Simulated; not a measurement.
# CHGeSi at 12 levels of theory: results, times and hardware

CHGeSi has 4 atoms, and is taken here as neutral and with spin multiplicity 6, which need not be its ground state. A run at the CCSDT(Q)/cc-pVDZ level (64 basis functions) took 5.1 min, on 1 thread of an Intel Xeon at 2.5 GHz. Every run below took under ten minutes.

Neighbour distances: Ge–Si 2.32 Å, Si–C 1.68 Å, C–H 1.08 Å. Single points, run with an electronic-structure code. Settings: unrestricted. Each one ran with 1 thread of an Intel Xeon at 2.5 GHz.

| Method | Basis | Energy (hartree) | Correlation energy (hartree) | Dipole (D) | Wall time | Notes |
| --- | --- | --- | --- | --- | --- | --- |
| PBE | cc-pVDZ (64 functions) | −2404.34296 | – | – | 22 s |  |
| revPBE | cc-pVDZ (64 functions) | −2404.63352 | – | – | 49 s |  |
| r²SCAN | cc-pVDZ (64 functions) | −2404.79810 | – | 3.44 | 2.2 min | also forces |
| HF | cc-pVDZ (64 functions) | −2402.47707 | – | – | 34 s |  |
| B3LYP | cc-pVDZ (64 functions) | −2404.91336 | – | – | 33 s |  |
| BHLYP | cc-pVDZ (64 functions) | −2404.81328 | – | – | 19 s |  |
| ωB97M-V | cc-pVDZ (64 functions) | −2404.69809 | – | 3.49 | 84 s | also forces |
| B2PLYP | cc-pVDZ (64 functions) | −2404.26124 | – | – | 28 s | 20 frozen orbitals |
| MP2 | 6-31G (53 functions) | −2402.20467 | −0.09647 | – | 62 s | 20 frozen orbitals; density fitting |
| RPA@PBE | cc-pVDZ (64 functions) | −2402.84615 | −0.42319 | – | 39 s | 20 frozen orbitals |
| BCCD(T) | cc-pVDZ (64 functions) | −2402.72192 | −0.24485 | – | 34 s | 20 frozen orbitals; no search from other starts; also forces |
| CCSDT(Q) | cc-pVDZ (64 functions) | −2402.72486 | −0.24779 | – | 5.1 min | 20 frozen orbitals |

No ratio to PBE/cc-pVDZ is drawn for the higher levels, because of different settings or searches for a lower state.

The CCSDT(Q)/cc-pVDZ run was launched with `dft run in.yaml --threads 1 --pin off --events-out ev --progress --plain --max-ram 2393MiB`.

Times are wall-clock times, each measured once on a shared host, where other jobs can slow it. The times of the program are those of a development build of December 2026. Unless noted, its times include a search for a lower state from other starts. The results hold for the settings shown, and need not be converged.
